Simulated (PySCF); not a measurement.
CH3Br3HfO at 9 levels of theory: results, times and hardware

CH3Br3HfO has 9 atoms, and is taken here as neutral and with spin multiplicity 1. A run at the CCSD(T)/def2-SVP level (171 basis functions) finished in 4.6 min in PySCF, on 2 threads of an Intel Xeon Platinum 8488C (Sapphire Rapids). Every run below took under five minutes.

Neighbour distances: Hf–Br 2.49 Å, Hf–O 1.87 Å, C–O 1.40 Å, C–H 1.09 Å. Single points, computed with PySCF 2.14.0. Settings: density fitting; core potential. Hardware for each run: 2 threads of an Intel Xeon Platinum 8488C (Sapphire Rapids).

Method     Basis                       Energy (hartree)  Correlation energy (hartree)  HOMO–LUMO gap (eV)  Dipole (D)  Wall time  Notes
PBE-D4     def2-TZVPP (304 functions)  −7884.71603       –                             4.88                3.30        50 s
SVWN5      def2-TZVPP (304 functions)  −7874.33869       –                             4.81                3.40        34 s
r²SCAN-D4  def2-TZVPP (304 functions)  −7885.90831       –                             5.39                3.36        71 s
B3LYP-D4   def2-TZVPP (304 functions)  −7886.10120       –                             6.44                3.30        38 s
PBE0-D4    def2-TZVPP (304 functions)  −7884.95665       –                             6.89                3.30        35 s
ωB97M-V    def2-TZVPP (304 functions)  −7885.43149       –                             11.02               3.32        2.4 min
PBE-QIDH   def2-TZVPP (304 functions)  −7883.80836       –                             –                   –           41 s       44 frozen orbitals
MP2        def2-TZVPP (304 functions)  −7880.79047       −1.20517                      –                   –           19 s       44 frozen orbitals
CCSD(T)    def2-SVP (171 functions)    −7879.45424       −0.97147                      –                   –           4.6 min    44 frozen orbitals

At the same numerical settings on the same kind of machine, ωB97M-V/def2-TZVPP took about 2.9 times as long as PBE-D4/def2-TZVPP, PBE-QIDH/def2-TZVPP about 0.83 times and MP2/def2-TZVPP about 0.39 times. A ratio under one can come from fewer iterations or a quieter host. No ratio to PBE-D4/def2-TZVPP is drawn for CCSD(T)/def2-SVP, since the runs differ in settings.

The CCSD(T)/def2-SVP run was launched with:
    python input.py

Times are wall-clock times, each measured once on a shared host, where other jobs can slow it. The results hold for the settings shown, and need not be converged.
